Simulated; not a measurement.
# Hg2S3 at 7 levels of theory: results, times and hardware

Hg2S3 has 5 atoms, and is taken here as neutral and with spin multiplicity 3, which need not be its ground state. A run at the CCSD(T)/def2-SVP level (118 basis functions) finished in 1.9 min, on 4 threads of an Arm Neoverse V1, building on an earlier run.

Neighbour distances: Hg–S 2.35 to 2.58 Å, S–S 1.99 Å. Single points, run with an electronic-structure code. Settings: unrestricted; no search from other starts; core potential; started from an earlier run. Hardware for each run: 4 threads of an Arm Neoverse V1.

| Method | Basis | Energy (hartree) | Correlation energy (hartree) | Wall time | Notes |
| --- | --- | --- | --- | --- | --- |
| PBE-D4 | def2-TZVP (197 functions) | −1501.21174 | – | 5.5 s |  |
| r²SCAN-D4 | def2-TZVP (197 functions) | −1501.69176 | – | 14 s |  |
| PBE0-D4 | def2-TZVP (197 functions) | −1501.21513 | – | 11 s |  |
| ωB97M-V | def2-TZVP (197 functions) | −1501.38966 | – | 65 s |  |
| PBE-QIDH | def2-TZVP (197 functions) | −1500.56872 | – | 16 s | 15 frozen orbitals |
| MP2 | def2-TZVP (197 functions) | −1499.08236 | −1.36736 | 7.0 s | 15 frozen orbitals |
| CCSD(T) | def2-SVP (118 functions) | −1498.38135 | −1.10671 | 1.9 min | 15 frozen orbitals |

No ratio to PBE-D4/def2-TZVP is drawn for the higher levels, because of different settings or a start from an earlier run.

The CCSD(T)/def2-SVP run was launched with `dft run in.yaml --threads 4 --pin off --events-out ev --progress --plain --max-ram 4787MiB`.

Each time is the wall time of a single run on a host shared with other jobs, which makes it rough. The times of the program are those of a development build of December 2026. The results hold for the settings shown, and need not be converged.
